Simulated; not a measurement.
C5H8O2 at 3 levels of theory: results, times and hardware

C5H8O2 (SMILES C=CC1OC1OC) has 15 atoms, and is taken here as neutral and with spin multiplicity 1. A run at the CCSD(T)/def2-SVP level (138 basis functions) took 80 s, on 2 threads of an Intel Xeon at 2.5 GHz (Skylake/Cascade Lake).

Neighbour distances: C–O 1.36 to 1.43 Å, C–C 1.33 to 1.47 Å, C–H 1.09 to 1.11 Å. Single points, computed with an electronic-structure code. Each one ran with 2 threads of an Intel Xeon at 2.5 GHz (Skylake/Cascade Lake).

Method   Basis                       Energy (hartree)  Correlation energy (hartree)  Wall time  Notes
MP2      def2-TZVPP (329 functions)  −345.06902        −1.28896                      33 s       7 frozen orbitals
CCSD(T)  def2-SVP (138 functions)    −344.51490        −1.13303                      80 s       7 frozen orbitals

No ratio is drawn from the two times, since the runs differ in settings.

Another geometry was used too. Neighbour distances: C–O 1.37 to 1.41 Å, C–C 1.32 to 1.48 Å, C–H 1.08 to 1.10 Å. Single point, run with an electronic-structure code. Settings: def2-SVP (138 functions); no search from other starts. r²SCAN-D4 took 4.5 s on 2 threads of an Intel Xeon at 2.5 GHz (Skylake/Cascade Lake). Result: energy −345.25841 hartree, HOMO–LUMO gap 5.12 eV.

The CCSD(T)/def2-SVP run was launched with:
    dft run input.yaml --threads 2 --pin off --max-ram 5220MiB --events-out events.jsonl --progress --plain --runs-dir runs

Each time is the wall time of a single run on a host shared with other jobs, which makes it rough. The times of the program are those of a development build of December 2026. Unless noted, its times include a search for a lower state from other starts. The results hold for the settings shown, and need not be converged.
